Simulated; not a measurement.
# Li3VS4: results and run times by method

The system is a crystal of composition Li3VS4. A run at the HSE06 level (8 atoms, 4×4×4 k mesh) needed 59 s, on 4 threads of an Intel Xeon 6975P-C (Granite Rapids). Every run below took under five minutes.

Cell: 8 atoms, space group P-43m, edges of 5.933 Å, angles of 90°, 26.11 Å³ per atom. Single points with forces, stress and bands on a path, computed with an electronic-structure code. Settings: a 4×4×4 k mesh; no spin polarisation. Each one ran with 4 threads of an Intel Xeon 6975P-C (Granite Rapids).
- PBE (plane waves to 420 eV with PAW): 2.7 s; gap 1.93 eV, pressure 0.7 GPa, largest force 0.205 eV/Å
- r²SCAN (plane waves to 500 eV with PAW): 2.7 s; gap 2.18 eV, pressure 0.0 GPa, largest force 0.004 eV/Å
- HSE06 (plane waves to 420 eV with PAW): 59 s; gap 3.00 eV, pressure −0.6 GPa, largest force 0.307 eV/Å
- PBE0 (plane waves to 420 eV with PAW; also fields on a grid): 61 s; gap 3.74 eV, pressure −0.6 GPa, largest force 0.323 eV/Å

No ratio to PBE is drawn for r²SCAN, HSE06 or PBE0, since the runs differ in settings. From PBE to HSE06 the gap goes from 1.93 to 3.00 eV.

Starting cell: 8 atoms, space group P-43m, edges of 5.967 Å, angles of 90°, 26.56 Å³ per atom. Relaxation of cell and atoms, run with an electronic-structure code. Settings: plane waves to 500 eV with PAW; a 4×4×4 k mesh; no spin polarisation. r²SCAN took 7.5 s on 4 threads of an Intel Xeon 6975P-C (Granite Rapids). Result: relaxed volume 26.11 Å³/atom, gap 2.18 eV.

The HSE06 run was launched with `dft run input.yaml --threads 4 --pin off --max-ram 5529MiB --backend cpu --events-out ev --progress --plain --runs-dir out`.

Times are wall-clock times, each measured once on a shared host, where other jobs can slow it. The times of the program are those of a development build of December 2026. Gaps are read on the k mesh, which can miss the band edges. Results belong to these settings; their convergence is not shown here.
